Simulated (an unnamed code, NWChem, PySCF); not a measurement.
# How long does CCSD(T) take for C7H16?

C7H16 (SMILES CCC(C)C(C)C) has 23 atoms, and is taken here as neutral and with spin multiplicity 1. A run at the CCSD(T)/cc-pVDZ level (171 basis functions) took 23 s in the unnamed code, on 4 threads of an AMD EPYC 9R45 (Zen 5).

Neighbour distances: C–C 1.53 to 1.55 Å, C–H 1.09 to 1.10 Å. Single points, run with the unnamed code. Each run used 4 threads of an AMD EPYC 9R45 (Zen 5).

| Method | Basis | Energy (hartree) | Dipole (D) | Wall time | Notes |
| --- | --- | --- | --- | --- | --- |
| PBE-D4 | def2-TZVPP | −276.10167 | 0.15 | 2.8 s | also forces |
| r²SCAN-D4 | def2-TZVPP | −276.31682 | 0.14 | 4.1 s | also forces |
| B3LYP-D4 | def2-TZVPP | −276.53537 | 0.14 | 5.9 s | also forces |
| PBE0-D4 | def2-TZVPP | −276.15913 | 0.14 | 5.7 s | also forces |
| ωB97M-V | def2-TZVPP | −276.32099 | 0.14 | 11 s | also forces |
| B2PLYP | def2-TZVPP | −276.21514 | – | 7.2 s |  |
| MP2 | cc-pVTZ (427 functions) | −275.74219 | – | 5.1 s |  |
| CCSD(T) | cc-pVDZ (171 functions) | −275.57405 | – | 23 s |  |

On like hardware and at like settings, r²SCAN-D4/def2-TZVPP took about 1.5 times as long as PBE-D4/def2-TZVPP, and ωB97M-V/def2-TZVPP about 3.9 times. No ratio to PBE-D4/def2-TZVPP is drawn for B2PLYP/def2-TZVPP, MP2/cc-pVTZ or CCSD(T)/cc-pVDZ, since the runs differ in settings.

Another geometry was used too. Neighbour distances: C–C 1.52 to 1.54 Å, C–H 1.09 to 1.10 Å. Single points, run with NWChem 7.3.0.

| Method | Basis | Energy (hartree) | HOMO–LUMO gap (eV) | Dipole (D) | Hardware | Notes |
| --- | --- | --- | --- | --- | --- | --- |
| SVWN5 | def2-SVP (178 functions) | −273.54922 | 7.69 | 0.04 | 1 thread, AMD EPYC 9R14 (Zen 4) | also forces |
| HF | 3-21G (95 functions) | −272.88390 | 18.15 | 0.02 | 1 thread, Intel Xeon 6975P-C (Granite Rapids) | also forces |
| PBE0 | 6-311G** (222 functions) | −276.11181 | – | 0.04 | 1 thread, Intel Xeon 6975P-C (Granite Rapids) | also forces |
| B2PLYP | 3-21G (95 functions) | −274.42309 | – | – | 1 thread, Intel Xeon 6975P-C (Granite Rapids) | 7 frozen orbitals |

No ratio to SVWN5/def2-SVP is drawn for PBE0/6-311G** or B2PLYP/3-21G, since the runs differ in hardware and settings.

Another geometry was used too. Neighbour distances: C–C 1.53 to 1.54 Å, C–H 1.09 to 1.10 Å. TDDFT calculations with polarisability, run with PySCF 2.14.0 (with in-house routines). Settings: density fitting. Each one ran with 1 thread of an Intel Xeon Platinum 8375C (Ice Lake).

| Method | Basis | Lowest singlet excitation (eV) | HOMO–LUMO gap (eV) | Notes |
| --- | --- | --- | --- | --- |
| PW91 | STO-3G (51 functions) | 14.39 | 14.19 | 6 singlets and 2 triplets; Tamm–Dancoff |
| PBE0 | def2-SVPD (268 functions) | 8.17 | 9.24 | 6 singlets and 2 triplets; also fields on a grid |

The CCSD(T)/cc-pVDZ run was launched with `dft run input.yaml --threads 4 --pin off --max-ram 11264MiB --backend cpu --events-out ev --progress --plain --runs-dir out`.

Each time is the wall time of a single run on a host shared with other jobs, which makes it rough. The unnamed code was a development build of December 2026, and later builds may differ in speed. Unless noted, its times include a search for a lower state from other starts. The results hold for the settings shown, and need not be converged.
